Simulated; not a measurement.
# What PBEsol and r²SCAN cost for K2MgCl4

The system is a crystal of composition K2MgCl4. A relaxation of cell and atoms at the r²SCAN+rVV10 level (7 atoms, 6×6×6 k mesh) took 3.3 min, on 4 threads of an Arm Neoverse V2. Every run below took under five minutes.

Starting cell: 7 atoms, space group I-4, edges of 8.397 Å, angles of 135.2°, 135.2° and 65.2°, 41.41 Å³ per atom. Relaxation of cell and atoms, computed with an electronic-structure code. Settings: plane waves to 500 eV with PAW; a 6×6×6 k mesh; no spin polarisation. r²SCAN+rVV10 took 3.3 min on 4 threads of an Arm Neoverse V2. Result: relaxed volume 39.96 Å³/atom, gap 5.46 eV.

Starting cell: 7 atoms, space group I-4, edges of 6.981 Å, angles of 131°, 131° and 71.8°, 27.10 Å³ per atom. Relaxation of cell and atoms, computed with an electronic-structure code. Settings: plane waves to 420 eV with PAW; a 6×6×6 k mesh; no spin polarisation. PBEsol took 75 s on 4 threads of an Arm Neoverse V2. Result: relaxed volume 41.41 Å³/atom, gap 4.89 eV.

The r²SCAN+rVV10 run was launched with `dft run input.yaml --threads 4 --pin off --max-ram 4608MiB --backend cpu --events-out ev --progress --plain --runs-dir out`.

Times are wall-clock times, each measured once on a host shared with other jobs, which makes it rough. The program was a development build of December 2026, and later builds may differ in speed. Gaps are read on the k mesh, which can miss the band edges. The results hold for the settings shown, and need not be converged.
